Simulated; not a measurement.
HfTeSe4: results and run times by method

The system is a crystal of composition HfTeSe4. A run at the HSE06 level (6 atoms, 2×4×2 k mesh) took 71 s, on 4 threads of an Arm Neoverse V2. Every run below took under ten minutes.

Cell: 6 atoms, space group P2/m, edges of 6.157, 3.841 and 6.788 Å, angles of 90°, 90.6° and 90°, 26.76 Å³ per atom. Single points with forces, stress and bands on a path, run with an electronic-structure code. Settings: no spin polarisation. Each run used 4 threads of an Arm Neoverse V2.

Method  Basis        k mesh  Gap (eV)  Pressure (GPa)  Largest force (eV/Å)  Wall time
PBE     PAW, 420 eV  4×6×4   0.79      2.1             0.148                 11 s
r²SCAN  PAW, 500 eV  4×6×4   0.96      0.9             0.035                 14 s
HF      PAW, 420 eV  2×4×2   5.50      5.2             0.556                 1.7 min
HSE06   PAW, 420 eV  2×4×2   1.21      0.6             0.203                 71 s
PBE0    PAW, 420 eV  2×4×2   1.83      0.5             0.212                 71 s

With matching settings and hardware, PBE0 took about 0.70 times as long as HF. A ratio under one can come from fewer iterations or a quieter host.

Starting cell: 6 atoms, space group P2/m, edges of 6.627, 3.867 and 6.849 Å, angles of 90°, 90.4° and 90°, 29.25 Å³ per atom. Relaxations of cell and atoms, computed with an electronic-structure code. Settings: a 4×8×4 k mesh; no spin polarisation.

Method  Basis        Relaxed volume (Å³/atom)  Gap (eV)  Wall time  Hardware                                       Notes
PBE     PAW, 420 eV  30.76                     1.00      2.5 min    1 thread, Intel Xeon 6975P-C (Granite Rapids)  also fields on a grid
r²SCAN  PAW, 500 eV  28.24                     1.06      8.8 min    1 thread, Arm Neoverse V1

No ratio is drawn from the two times, since the runs differ in hardware and settings.

The HSE06 run was launched with:
    dft run input.yaml --threads 4 --pin off --max-ram 5529MiB --backend cpu --events-out ev --progress --plain --runs-dir out

Each time is the wall time of a single run on a shared host, where other jobs can slow it. The program was a development build of December 2026, and later builds may differ in speed. Gaps are read on the k mesh, which can miss the band edges. Results belong to these settings; their convergence is not shown here.
